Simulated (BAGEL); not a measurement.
# CH3O2S at 3 levels of theory: results, times and hardware

CH3O2S (SMILES [CH2-][SH](=O)=O) has 7 atoms, and is taken here with a charge of −1 and with spin multiplicity 1. A run at the B3LYP/6-311+G** level (114 basis functions) took 9.6 s in BAGEL, on 1 thread of an Arm Neoverse V2. Every run below took under ten seconds.

Neighbour distances: S–O 1.47 Å, C–S 1.70 Å, S–H 1.46 Å, C–H 1.09 Å. Single points, computed with BAGEL 1.2.2. Settings: 6-311+G** (114 functions); density fitting with qzvpp-jkfit. Hardware for each run: 1 thread of an Arm Neoverse V2.

| Method | Energy (hartree) | HOMO–LUMO gap (eV) | Wall time |
| --- | --- | --- | --- |
| HF | −586.80657 | 9.50 | 1.4 s |
| B3LYP | −588.56550 | 4.80 | 9.6 s |
| PBE0 | −588.20015 | 5.23 | 9.6 s |

No ratio to HF is drawn for B3LYP or PBE0, because of a very short run.

The B3LYP run was launched with `BAGEL_NUM_THREADS=1 BAGEL dft.json > dft.out`.

Times are wall-clock times, each measured once on a host shared with other jobs, which makes it rough. Results belong to these settings; their convergence is not shown here.
